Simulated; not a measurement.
# Timings for Zn9Se9: PBE, HSE06 and more

The system is a slab of composition Zn9Se9. A run at the HSE06 level (18 atoms, 6×4×1 k mesh) took 15 min, on 4 threads of an Intel Xeon 6975P-C (Granite Rapids).

Cell: 18 atoms, edges of 4.054, 5.733 and 30.215 Å, angles of 90°. Single points, run with an electronic-structure code. Settings: plane waves to 420 eV with PAW (an earlier set); no spin polarisation. Each run used 4 threads of an Intel Xeon 6975P-C (Granite Rapids).

| Method | k mesh | Gap (eV) | Wall time | Notes |
| --- | --- | --- | --- | --- |
| PBE | 10×8×1 | 1.48 | 1.7 min | also forces |
| HSE06 | 6×4×1 | 2.53 | 15 min | also fields on a grid |

No ratio is drawn from the two times, since the runs differ in settings.

Another structure of this composition, at the start: 18 atoms, edges of 3.989, 5.641 and 29.954 Å, angles of 90°. Relaxation of the atoms, run with an electronic-structure code. Settings: plane waves to 500 eV with PAW (an earlier set); an 8×6×1 k mesh; no spin polarisation. r²SCAN+rVV10 took 8.2 min on 4 threads of an Intel Xeon 6975P-C (Granite Rapids). Result: gap 2.13 eV.

The HSE06 run was launched with `dft run input.yaml --threads 4 --pin off --max-ram 10240MiB --backend cpu --events-out ev --progress --plain --runs-dir out`.

Times are wall-clock times, each measured once on a host shared with other jobs, which makes it rough. The times of the program are those of a development build of December 2026. Gaps lie between the cell's highest filled and lowest empty level on the k mesh. The results hold for the settings shown, and need not be converged.
